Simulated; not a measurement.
# What r²SCAN and CCSD(T) cost for C6H10O

C6H10O (SMILES C=CC(C=O)CC) has 17 atoms, and is taken here as neutral and with spin multiplicity 1. A run at the CCSD(T)/def2-SVP level (148 basis functions) finished in 96 s, on 2 threads of an Intel Xeon at 2.5 GHz (Skylake/Cascade Lake). Every run below took under five minutes.

Neighbour distances: C–O 1.20 Å, C–C 1.33 to 1.53 Å, C–H 1.09 to 1.12 Å. Single points, run with an electronic-structure code. Each one ran with 2 threads of an Intel Xeon at 2.5 GHz (Skylake/Cascade Lake).
- MP2 (def2-TZVPP, 357 functions; 7 frozen orbitals): 44 s; energy −309.21248 hartree, correlation energy −1.23110 hartree
- CCSD(T) (def2-SVP, 148 functions; 7 frozen orbitals): 96 s; energy −308.74770 hartree, correlation energy −1.11208 hartree

No cost ratio is given, since the runs differ in settings.

Another geometry was used too. Neighbour distances: C–O 1.20 Å, C–C 1.32 to 1.53 Å, C–H 1.08 to 1.11 Å. Single point, run with an electronic-structure code. Settings: def2-SVP (148 functions); no search from other starts. r²SCAN-D4 took 5.7 s on 2 threads of an Intel Xeon at 2.5 GHz (Skylake/Cascade Lake). Result: energy −309.43271 hartree, HOMO–LUMO gap 4.20 eV.

The CCSD(T)/def2-SVP run was launched with `dft run input.yaml --threads 2 --pin off --max-ram 5220MiB --events-out events.jsonl --progress --plain --runs-dir runs`.

Times are wall-clock times, each measured once on a shared host, where other jobs can slow it. The program was a development build of December 2026, and later builds may differ in speed. Unless noted, its times include a search for a lower state from other starts. Results belong to these settings; their convergence is not shown here.
